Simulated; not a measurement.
# The cost of calculations on C2F2O

C2F2O (SMILES F[C]1O[C-]1F) has 5 atoms, and is taken here with a charge of −1 and with spin multiplicity 2. A run at the r²SCAN-D4/def2-SVPD level (109 basis functions) finished in 4.2 s, on 2 threads of an Arm Neoverse V1. Every run below took under ten seconds.

Neighbour distances: C–F 1.43 to 1.45 Å, C–O 1.39 to 1.43 Å, C–C 1.48 Å. Single points, run with an electronic-structure code. Settings: unrestricted. Each one ran with 2 threads of an Arm Neoverse V1.

| Method | Basis | Energy (hartree) | Wall time | Notes |
| --- | --- | --- | --- | --- |
| r²SCAN-D4 | def2-SVPD (109 functions) | −350.57091 | 4.2 s | no search from other starts |
| HF | STO-3G (25 functions) | −344.41974 | 0.20 s |  |

No cost ratio is given, since the runs differ in settings.

The r²SCAN-D4/def2-SVPD run was launched with `dft run input.yaml --threads 2 --pin off --max-ram 4350MiB --events-out events.jsonl --progress --plain --runs-dir runs`.

Times are wall-clock times, each measured once on a shared host, where other jobs can slow it. The program was a development build of December 2026, and later builds may differ in speed. Unless noted, its times include a search for a lower state from other starts. Results belong to these settings; their convergence is not shown here.
